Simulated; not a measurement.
AlSi2NH3Cl: results and run times by method

AlSi2NH3Cl has 8 atoms, and is taken here as neutral and with spin multiplicity 1. A run at the CCSD(T)/def2-SVP level (101 basis functions) needed 4.5 s, on 2 threads of an Intel Xeon Platinum 8375C (Ice Lake). Every run below took under ten seconds.

Neighbour distances include: Al–Cl 2.13 Å, Al–Si 2.70 Å, Si–N 1.74 to 1.78 Å, Al–N 1.89 Å. Single points, run with an electronic-structure code. Hardware for each run: 2 threads of an Intel Xeon Platinum 8375C (Ice Lake).

Method   Basis                       Energy (hartree)  Correlation energy (hartree)  HOMO–LUMO gap (eV)  Dipole (D)  Wall time  Notes
PBE0     def2-TZVPD (239 functions)  −1337.71641       –                             3.63                2.81        8.4 s      also forces
MP2      def2-TZVPP (241 functions)  −1336.28515       −0.67540                      –                   –           8.4 s      21 frozen orbitals
CCSD(T)  def2-SVP (101 functions)    −1335.69704       −0.59860                      –                   –           4.5 s      21 frozen orbitals

No ratio to PBE0/def2-TZVPD is drawn for MP2/def2-TZVPP or CCSD(T)/def2-SVP, since the runs differ in settings.

The CCSD(T)/def2-SVP run was launched with:
    dft run input.yaml --threads 2 --pin off --max-ram 4350MiB --events-out events.jsonl --progress --plain --runs-dir runs

Times are wall-clock times, each measured once on a host shared with other jobs, which makes it rough. The program was a development build of December 2026, and later builds may differ in speed. Unless noted, its times include a search for a lower state from other starts. The results hold for the settings shown, and need not be converged.
